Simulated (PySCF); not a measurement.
# C3H6N2: results and run times by method

C3H6N2 (SMILES CN(C)C#N) has 11 atoms, and is taken here as neutral and with spin multiplicity 1. An NMR calculation at the B3LYP/pcSseg-2 level (264 basis functions) took 17 s in PySCF, on 1 thread of an Intel Xeon 6975P-C (Granite Rapids). Every run below took under a minute.

Neighbour distances: C–N 1.16 to 1.45 Å, C–H 1.10 to 1.11 Å. NMR calculations, computed with PySCF 2.14.0 (with in-house routines). Settings: pcSseg-2 (264 functions); density fitting. Hardware for each run: 1 thread of an Intel Xeon 6975P-C (Granite Rapids).

| Method | Mean C shielding (ppm) | Mean H shielding (ppm) | HOMO–LUMO gap (eV) | Wall time |
| --- | --- | --- | --- | --- |
| LDA | 109.4 | 28.09 | 5.27 | 20 s |
| PBE | 110.1 | 28.50 | 5.25 | 26 s |
| B3LYP | 109.7 | 28.71 | 6.72 | 17 s |
| PBE0 | 114.8 | 28.61 | 7.24 | 17 s |
| mPW1PW91 | 114.2 | 28.66 | 7.25 | 18 s |

On like hardware and at like settings, PBE0 took about 0.66 times as long as PBE. A ratio under one can come from fewer iterations or a quieter host.

Each time is the wall time of a single run on a shared host, where other jobs can slow it. The results hold for the settings shown, and need not be converged.
